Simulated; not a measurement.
# The cost of calculations on Sn35Se37

The system is a supercell of composition Sn35Se37. A run at the HSE06 level (72 atoms, 1×1×1 shifted k mesh) took 48 s, on one NVIDIA H100 GPU and 4 threads of an AMD EPYC 7R13 (Zen 3), building on an earlier run.

Cell: 72 atoms, edges of 11.812, 12.624 and 13.676 Å, angles of 90°, 28.32 Å³ per atom. Single points with forces, run with an electronic-structure code. Settings: no spin polarisation. Hardware for each run: one NVIDIA H100 GPU and 4 threads of an AMD EPYC 7R13 (Zen 3).

| Method | Basis | k mesh | Gap (eV) | Largest force (eV/Å) | Wall time | Notes |
| --- | --- | --- | --- | --- | --- | --- |
| PBE | PAW (an earlier set), 420 eV | 2×2×2 shifted | 0.78 | 0.092 | 26 s | started from an earlier run; also populations and analysis of states |
| r²SCAN | PAW (an earlier set), 500 eV | 1×1×1 shifted | 1.00 | 0.321 | 8.3 s |  |
| HSE06 | PAW (an earlier set), 420 eV | 1×1×1 shifted | 1.40 | 0.479 | 48 s | started from an earlier run; also populations and analysis of states |

No ratio to PBE is drawn for r²SCAN or HSE06, since the runs differ in settings.

Each time is the wall time of a single run on a shared host, where other jobs can slow it. Other jobs may have used the GPU too. The times of the program are those of a development build of December 2026. Gaps lie between the cell's highest filled and lowest empty level on the k mesh. The results hold for the settings shown, and need not be converged.
